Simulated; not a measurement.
# How long does CCSDTQ take for AlHSe?

AlHSe has 3 atoms, and is taken here as neutral and with spin multiplicity 3, which need not be its ground state. A run at the CCSDTQ/cc-pVDZ level (50 basis functions) finished in 60 s, on one NVIDIA H100 GPU and 2 threads of an AMD EPYC 7R13 (Zen 3).

Neighbour distances: Al–Se 2.35 Å, Al–H 1.61 Å. Single points, computed with an electronic-structure code. Settings: cc-pVDZ (50 functions); unrestricted.

| Method | Energy (hartree) | Correlation energy (hartree) | Wall time | Hardware | Notes |
| --- | --- | --- | --- | --- | --- |
| PBE | −2644.01048 | – | 3.6 s | 1 thread, AMD EPYC 7R13 (Zen 3) |  |
| r²SCAN | −2644.47300 | – | 6.5 s | 1 thread, AMD EPYC 7R13 (Zen 3) |  |
| HF | −2642.30941 | – | 2.8 s | 1 thread, AMD EPYC 7R13 (Zen 3) |  |
| B3LYP | −2644.56864 | – | 2.8 s | 1 thread, AMD EPYC 7R13 (Zen 3) |  |
| PBE0 | −2644.11398 | – | 3.2 s | 1 thread, AMD EPYC 7R13 (Zen 3) |  |
| ωB97M-V | −2644.35700 | – | 14 s | 1 thread, AMD EPYC 7R13 (Zen 3) |  |
| B2PLYP | −2643.96447 | – | 2.2 s | 1 thread, AMD EPYC 7R13 (Zen 3) | 19 frozen orbitals |
| RPA@PBE | −2642.56113 | −0.27650 | 4.7 s | 1 thread, AMD EPYC 7R13 (Zen 3) | 19 frozen orbitals |
| CCSD(T) | −2642.47408 | −0.16467 | 8.0 s | 1 thread, AMD EPYC 7R13 (Zen 3) | 19 frozen orbitals |
| CCSDT(Q) | −2642.47544 | −0.16602 | 23 s | 1 thread, AMD EPYC 7R13 (Zen 3) | 19 frozen orbitals |
| CCSDTQ | −2642.47544 | −0.16603 | 60 s | 1 × NVIDIA H100 + 2 threads, AMD EPYC 7R13 (Zen 3) | 19 frozen orbitals |

No ratio to PBE is drawn for the higher levels, because of different hardware or searches for a lower state. CCSDTQ lies 1.36 millihartree below CCSD(T). A busy host probably lengthened the run of HF.

The CCSDTQ run was launched with `dft run in.yaml --threads 2 --pin off --events-out ev --progress --plain --max-ram 16896MiB --backend cuda --devices 0, --max-vram 18GiB`.

Each time is the wall time of a single run on a host shared with other jobs, which makes it rough. Other jobs may have used the GPU too. The times of the program are those of a development build of December 2026. Unless noted, its times include a search for a lower state from other starts. The results hold for the settings shown, and need not be converged.
